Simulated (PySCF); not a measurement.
# Timings for C2H8O3Si2: B97-2 and PBE0

C2H8O3Si2 (SMILES [SiH3]O[SiH]1OCCO1) has 15 atoms, and is taken here as neutral and with spin multiplicity 1. An NMR calculation at the PBE0/pcSseg-1 level (173 basis functions) finished in 12 s in PySCF, on 1 thread of an AMD EPYC 9B45 (Zen 5).

Neighbour distances include: Si–O 1.64 to 1.67 Å, C–O 1.41 to 1.42 Å, C–C 1.53 Å, Si–H 1.47 to 1.49 Å. NMR calculations, computed with PySCF 2.14.0 (with in-house routines). Settings: pcSseg-1 (173 functions); density fitting. Each run used 1 thread of an AMD EPYC 9B45 (Zen 5).

| Method | Mean C shielding (ppm) | Mean H shielding (ppm) | HOMO–LUMO gap (eV) | Wall time | Notes |
| --- | --- | --- | --- | --- | --- |
| B97-2 | 117.4 | 27.02 | 8.13 | 12 s |  |
| PBE0 | 117.9 | 26.80 | 8.37 | 12 s | continuum solvent, benzene |

No ratio is drawn from the two times, since the runs differ in settings.

Each time is the wall time of a single run on a shared host, where other jobs can slow it. Results belong to these settings; their convergence is not shown here.
